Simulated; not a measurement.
# LiMg6YO8: results and run times by method

The system is a crystal of composition LiMg6YO8. A run at the r²SCAN level (16 atoms, 6×6×3 k mesh) finished in 29 s, on 1 thread of an Intel Xeon Platinum 8488C (Sapphire Rapids). Every run below took under a minute.

Cell: 16 atoms, space group P4/mmm, edges of 4.361, 4.361 and 8.742 Å, angles of 90°, 10.39 Å³ per atom. Single points with forces, stress, populations and field gradients, run with an electronic-structure code. Settings: a 6×6×3 k mesh; no spin polarisation. Each one ran with 1 thread of an Intel Xeon Platinum 8488C (Sapphire Rapids).

| Method | Basis | Gap (eV) | Pressure (GPa) | Largest force (eV/Å) | Wall time |
| --- | --- | --- | --- | --- | --- |
| PBE | PAW, 420 eV | 4.00 | −0.9 | 0.074 | 16 s |
| r²SCAN | PAW, 500 eV | 4.84 | −5.2 | 0.167 | 29 s |

No ratio is drawn from the two times, since the runs differ in settings.

The r²SCAN run was launched with `dft run input.yaml --threads 1 --pin off --max-ram 2560MiB --backend cpu --events-out ev --progress --plain --runs-dir out`.

Each time is the wall time of a single run on a shared host, where other jobs can slow it. The times of the program are those of a development build of December 2026. Gaps are read on the k mesh, which can miss the band edges. Results belong to these settings; their convergence is not shown here.
